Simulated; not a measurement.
# How long does CCSD(T) take for C4H8BrCl?

C4H8BrCl (SMILES CCC(C)(Cl)Br) has 14 atoms, and is taken here as neutral and with spin multiplicity 1. A run at the CCSD(T)/def2-SVP level (146 basis functions) took 29 s, on 4 threads of an Arm Neoverse V2. Every run below took under a minute.

Neighbour distances: C–Br 1.97 Å, C–Cl 1.80 Å, C–C 1.51 to 1.52 Å, C–H 1.10 Å. Single points, run with an electronic-structure code. Hardware for each run: 4 threads of an Arm Neoverse V2.

| Method | Basis | Energy (hartree) | Correlation energy (hartree) | Wall time | Notes |
| --- | --- | --- | --- | --- | --- |
| MP2 | def2-TZVPP (326 functions) | −3189.29186 | −1.17589 | 8.1 s | 18 frozen orbitals |
| CCSD(T) | def2-SVP (146 functions) | −3188.50944 | −1.03741 | 29 s | 18 frozen orbitals |

No ratio is drawn from the two times, since the runs differ in settings.

Another geometry was used too. Neighbour distances: C–Br 1.98 Å, C–Cl 1.80 Å, C–C 1.51 to 1.52 Å, C–H 1.09 Å. Single point, computed with an electronic-structure code. Settings: def2-SVP (146 functions); no search from other starts. r²SCAN-D4 took 1.9 s on 4 threads of an Arm Neoverse V2. Result: energy −3190.90244 hartree.

The CCSD(T)/def2-SVP run was launched with `dft run input.yaml --threads 4 --pin off --max-ram 7830MiB --events-out events.jsonl --progress --plain --runs-dir runs`.

Times are wall-clock times, each measured once on a host shared with other jobs, which makes it rough. The program was a development build of December 2026, and later builds may differ in speed. Unless noted, its times include a search for a lower state from other starts. Results belong to these settings; their convergence is not shown here.
